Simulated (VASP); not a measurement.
# The cost of calculations on AcPb

The system is a crystal of composition AcPb. A run at the r²SCAN level (2 atoms, 8×8×8 k mesh) needed 3.5 min in VASP, with 1 MPI rank on an Intel Xeon. Every run below took under five minutes.

Cell: 2 atoms, space group Pm-3m, edges of 4.176 Å, angles of 90°, 36.41 Å³ per atom. Single points, computed with VASP 6.6.1. Settings: no spin polarisation. Hardware for each run: 1 MPI rank on an Intel Xeon.

| Method | Basis | k mesh | Gap (eV) | Pressure (GPa) | Wall time | Notes |
| --- | --- | --- | --- | --- | --- | --- |
| PBE | PAW (Ac, Pb_d), 500 eV | 6×6×6 | none | 0.0 | 32 s | also fields on a grid |
| r²SCAN | PAW (Ac, Pb_d), 800 eV | 8×8×8 | none | −0.3 | 3.5 min |  |

No cost ratio is given, since the runs differ in settings. The time of r²SCAN includes a first step with PBE, which took 42 s.

Each step of the r²SCAN run was launched with `mpirun -np 1 vasp_std > vasp.out`.

Each time is the wall time of a single run on a host shared with other jobs, which makes it rough. The results hold for the settings shown, and need not be converged.
